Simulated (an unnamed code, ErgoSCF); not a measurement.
# C3N: results and run times by method

C3N (SMILES [C-]#CC#N) has 4 atoms, and is taken here with a charge of −1 and with spin multiplicity 1. A run at the B3LYP/3-21G level (36 basis functions) took 5.4 s in ErgoSCF, on 1 thread of an Arm Neoverse V1.

Neighbour distances at the start: C–N 1.17 Å, C–C 1.25 to 1.36 Å. Geometry optimisations, run with the unnamed code. Settings: def2-TZVPPD.

| Method | Energy (hartree) | Correlation energy (hartree) | Wall time | Hardware | Notes |
| --- | --- | --- | --- | --- | --- |
| PBE-D4 | −168.87356 | – | 27 s | 2 threads, AMD EPYC (Zen 3) |  |
| r²SCAN-D4 | −168.97543 | – | 27 s | 2 threads, AMD EPYC (Zen 3) |  |
| B3LYP-D4 | −169.08344 | – | 24 s | 2 threads, AMD EPYC (Zen 3) |  |
| B2PLYP | −168.94444 | – | 80 s | 2 threads, AMD EPYC (Zen 3) | 4 frozen orbitals |
| MP2 | −168.68111 | −0.64267 | 13 s | 2 threads, Intel Xeon Platinum 8488C (Sapphire Rapids) | 4 frozen orbitals |

No ratio to PBE-D4 is drawn for the higher levels, because of different hardware or settings or possibly different numbers of steps.

The geometry is the same as at the start above. Single points, computed with the unnamed code. Settings: def2-TZVPPD. Each one ran with 4 threads of an Intel Xeon at 2.5 GHz (Skylake/Cascade Lake).

| Method | Energy (hartree) | Correlation energy (hartree) | Wall time | Notes |
| --- | --- | --- | --- | --- |
| PBE-D4 | −168.87279 | – | 1.4 s |  |
| CCSD(T) | −168.71782 | −0.67472 | 7.3 s | 4 frozen orbitals |

At the same numerical settings on the same kind of machine, CCSD(T) took about 5.2 times as long as PBE-D4.

Another geometry was used too. Neighbour distances: C–N 1.17 Å, C–C 1.25 to 1.35 Å. Single points, run with ErgoSCF 3.8. Settings: 3-21G (36 functions). Hardware for each run: 1 thread of an Arm Neoverse V1.

| Method | Energy (hartree) | Wall time |
| --- | --- | --- |
| BP86 | −168.05415 | 4.8 s |
| HF | −167.02556 | 1.8 s |
| B3LYP | −168.05287 | 5.4 s |

With matching settings and hardware, B3LYP took about 1.1 times as long as BP86.

The B3LYP/3-21G run was launched with `ergo job.ego`.

Each time is the wall time of a single run on a shared host, where other jobs can slow it. The unnamed code was a development build of December 2026, and later builds may differ in speed. Unless noted, its times include a search for a lower state from other starts. The results hold for the settings shown, and need not be converged.
